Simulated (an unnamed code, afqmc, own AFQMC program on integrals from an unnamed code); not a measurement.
The cost of calculations on GeHCl2

GeHCl2 has 4 atoms, and is taken here as neutral and with spin multiplicity 2. A run at the CCSD(T)/def2-QZVPP level (259 basis functions) finished in 19 s in the unnamed code, on one NVIDIA H100 GPU and 1 thread of an AMD EPYC 7R13 (Zen 3).

Neighbour distances: Ge–Cl 2.16 Å, Ge–H 1.56 Å. Single points, computed with the unnamed code. Settings: unrestricted. Each one ran with one NVIDIA H100 GPU and 1 thread of an AMD EPYC 7R13 (Zen 3).

Method    Basis                       Energy (hartree)  Correlation energy (hartree)  Wall time  Notes
PBE       def2-TZVP (128 functions)   −2997.39125       –                             3.3 s
r²SCAN    def2-TZVP (128 functions)   −2998.01352       –                             3.8 s
B3LYP     def2-TZVP (128 functions)   −2998.15632       –                             3.6 s
PBE0      def2-TZVP (128 functions)   −2997.51699       –                             4.5 s
ωB97M-V   def2-TZVP (128 functions)   −2997.91774       –                             7.5 s
B2PLYP    def2-TZVP (128 functions)   −2997.40530       –                             3.9 s      24 frozen orbitals
CCSD(T)   def2-TZVPP (146 functions)  −2995.57031       −0.53346                      6.0 s      24 frozen orbitals
CCSD(T)   def2-QZVPP (259 functions)  −2995.68520       −0.58067                      19 s       24 frozen orbitals
CCSDT(Q)  def2-SVP (73 functions)     −2994.83624       −0.38439                      18 s       24 frozen orbitals

No ratio to PBE/def2-TZVP is drawn for the higher levels, because of different settings or searches for a lower state.

The geometry is the same as above. Single point, run with afqmc (an in-house AFQMC program). Settings: def2-SVP (73 functions); unrestricted; 19 correlated electrons; integrals made beforehand. AFQMC/CISD (phaseless, with the CISD trial state; statistical error 0.19 millihartree) result: energy −2994.83598 hartree.

Another geometry was used too. Neighbour distances: Ge–Cl 2.15 Å, Ge–H 1.55 Å. Single points, run with the unnamed code. Settings: cc-pVDZ (68 functions); unrestricted. Hardware for each run: 1 thread of an AMD EPYC 7R13 (Zen 3).

Method   Energy (hartree)  Correlation energy (hartree)  Wall time  Notes
PBE      −2997.33322       –                             1.9 s
HF       −2994.98280       –                             1.3 s
RPA@PBE  −2995.51717       −0.57508                      2.6 s      24 frozen orbitals

No ratio to PBE is drawn for RPA@PBE, because of searches for a lower state.

The CCSD(T)/def2-QZVPP run was launched with:
    dft run in.yaml --threads 1 --pin off --events-out ev --progress --plain --max-ram 16896MiB --backend cuda --devices 0, --max-vram 18GiB

Each time is the wall time of a single run on a shared host, where other jobs can slow it. Other jobs may have used the GPU too. The times of the unnamed code are those of a development build of December 2026. Unless noted, its times include a search for a lower state from other starts. The results hold for the settings shown, and need not be converged.
